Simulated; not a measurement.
# The cost of calculations on CBFGa

CBFGa has 4 atoms, and is taken here with a charge of +1 and with spin multiplicity 1. A run at the CCSD(T)/def2-TZVPP level (141 basis functions) took 3.0 min, on 1 thread of an Arm Neoverse N1. Every run below took under five minutes.

Neighbour distances: Ga–C 1.83 Å, B–F 1.26 Å, B–C 1.45 Å. Single points, computed with an electronic-structure code. Each run used 1 thread of an Arm Neoverse N1.

| Method | Basis | Energy (hartree) | Correlation energy (hartree) | HOMO–LUMO gap (eV) | Wall time | Notes |
| --- | --- | --- | --- | --- | --- | --- |
| PBE0 | def2-TZVPD (168 functions) | −2086.89052 | – | 1.99 | 14 s | also forces |
| CCSD(T) | def2-TZVPP (141 functions) | −2085.63763 | −0.70594 | – | 3.0 min | 12 frozen orbitals |

No cost ratio is given, since the runs differ in settings.

Another geometry was used too. Neighbour distances: Ga–C 1.99 Å, B–F 1.25 Å, B–C 1.41 Å. Single point, run with an electronic-structure code. Settings: def2-SVP (74 functions); no search from other starts. r²SCAN-D4 took 4.2 s on 1 thread of an Arm Neoverse N1. Result: energy −2086.77919 hartree, HOMO–LUMO gap 0.07 eV.

The CCSD(T)/def2-TZVPP run was launched with `dft run input.yaml --threads 1 --pin off --max-ram 2610MiB --events-out events.jsonl --progress --plain --runs-dir runs`.

Each time is the wall time of a single run on a host shared with other jobs, which makes it rough. The program was a development build of December 2026, and later builds may differ in speed. Unless noted, its times include a search for a lower state from other starts. The results hold for the settings shown, and need not be converged.
